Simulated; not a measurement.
# What PBE and r²SCAN cost for Ag16CO

The system is a slab of composition Ag16CO. A run at the r²SCAN level (18 atoms, 6×6×1 k mesh) finished in 52 s, on 4 threads of an Intel Xeon 6975P-C (Granite Rapids). Every run below took under a minute.

Cell: 18 atoms, edges of 5.784, 5.784 and 23.584 Å, angles of 90°, 90° and 60°. Single points with forces, computed with an electronic-structure code. Settings: a 6×6×1 k mesh; no spin polarisation.
- PBE (plane waves to 420 eV with PAW): 3.4 s on one NVIDIA H100 GPU and 2 threads of an AMD EPYC 7R13 (Zen 3); no gap, largest force 0.161 eV/Å
- RPBE (plane waves to 420 eV with PAW): 3.5 s on one NVIDIA H100 GPU and 2 threads of an AMD EPYC 7R13 (Zen 3); no gap, largest force 0.594 eV/Å
- r²SCAN (plane waves to 500 eV with PAW): 52 s on 4 threads of an Intel Xeon 6975P-C (Granite Rapids); no gap, largest force 1.134 eV/Å
- r²SCAN (plane waves to 500 eV with PAW): 5.0 s on one NVIDIA H100 GPU and 2 threads of an AMD EPYC 7R13 (Zen 3); no gap, largest force 1.134 eV/Å

No ratio to PBE is drawn for r²SCAN (CPU) or r²SCAN (GPU), since the runs differ in hardware or settings.

The r²SCAN (CPU) run was launched with `dft run input.yaml --threads 4 --pin off --max-ram 8192MiB --backend cpu --events-out ev --progress --plain --runs-dir out`.

Each time is the wall time of a single run on a shared host, where other jobs can slow it. Other jobs may have used the GPU too. The times of the program are those of a development build of December 2026. The results hold for the settings shown, and need not be converged.
